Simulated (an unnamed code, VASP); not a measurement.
# How long does r²SCAN take for ScPTe4?

The system is a crystal of composition ScPTe4. A relaxation of cell and atoms at the r²SCAN+rVV10 level (6 atoms, 6×6×4 k mesh) took 2.5 h in VASP, with 1 MPI rank on an Intel Xeon.

Starting cell: 6 atoms, space group Cmmm, edges of 5.499, 5.499 and 5.987 Å, angles of 90°, 90° and 116.4°, 27.02 Å³ per atom. Relaxation of cell and atoms, computed with VASP 6.6.1. Settings: plane waves to 550 eV with PAW (P, Sc_sv, Te); a 6×6×4 k mesh; no spin polarisation. r²SCAN+rVV10 took 2.5 h with 1 MPI rank on an Intel Xeon. Result: relaxed volume 29.18 Å³/atom, no gap.

The time of r²SCAN+rVV10 includes a first relaxation with PBE, which took 44 min.

Starting cell: 6 atoms, space group Cmmm, edges of 6.811, 6.811 and 5.277 Å, angles of 90°, 90° and 123.3°, 34.10 Å³ per atom. Relaxation of cell and atoms, run with the unnamed code. Further output: fields on a grid. Settings: plane waves to 420 eV with PAW; a 4×4×4 k mesh; no spin polarisation; PBEsol. Result: relaxed volume 27.02 Å³/atom, no gap.

Each step of the r²SCAN+rVV10 run was launched with `mpirun -np 1 vasp_std > vasp.out`.

Each time is the wall time of a single run on a host shared with other jobs, which makes it rough. The unnamed code was a development build of December 2026. The results hold for the settings shown, and need not be converged.
